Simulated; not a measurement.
# C2H10BNO at 4 levels of theory: results, times and hardware

C2H10BNO (SMILES CO[BH-](C)[NH3+]) has 15 atoms, and is taken here as neutral and with spin multiplicity 1. A run at the CCSD(T)/def2-SVP level (120 basis functions) took 17 s, on 2 threads of an Intel Xeon at 2.7 GHz.

Neighbour distances include: C–O 1.39 Å, B–O 1.43 Å, B–N 1.73 Å, B–C 1.61 Å. Single points, run with an electronic-structure code. Hardware for each run: 2 threads of an Intel Xeon at 2.7 GHz.

| Method | Basis | Energy (hartree) | Correlation energy (hartree) | HOMO–LUMO gap (eV) | Dipole (D) | Wall time | Notes |
| --- | --- | --- | --- | --- | --- | --- | --- |
| PBE0 | def2-SVPD (183 functions) | −236.66679 | – | 6.81 | 4.82 | 6.9 s | also forces |
| MP2 | def2-TZVPP (295 functions) | −236.63733 | −0.94483 | – | – | 11 s | 5 frozen orbitals |
| CCSD(T) | def2-SVP (120 functions) | −236.26566 | −0.84298 | – | – | 17 s | 5 frozen orbitals |

No ratio to PBE0/def2-SVPD is drawn for MP2/def2-TZVPP or CCSD(T)/def2-SVP, since the runs differ in settings.

Another geometry was used too. Neighbour distances include: C–O 1.40 Å, B–O 1.41 Å, B–N 1.81 Å, B–C 1.62 Å. Single point, computed with an electronic-structure code. Settings: def2-SVP (120 functions); no search from other starts. r²SCAN-D4 took 2.8 s on 2 threads of an Intel Xeon at 2.7 GHz. Result: energy −236.78184 hartree.

The CCSD(T)/def2-SVP run was launched with `dft run input.yaml --threads 2 --pin off --max-ram 4350MiB --events-out events.jsonl --progress --plain --runs-dir runs`.

Each time is the wall time of a single run on a shared host, where other jobs can slow it. The times of the program are those of a development build of December 2026. Unless noted, its times include a search for a lower state from other starts. Results belong to these settings; their convergence is not shown here.
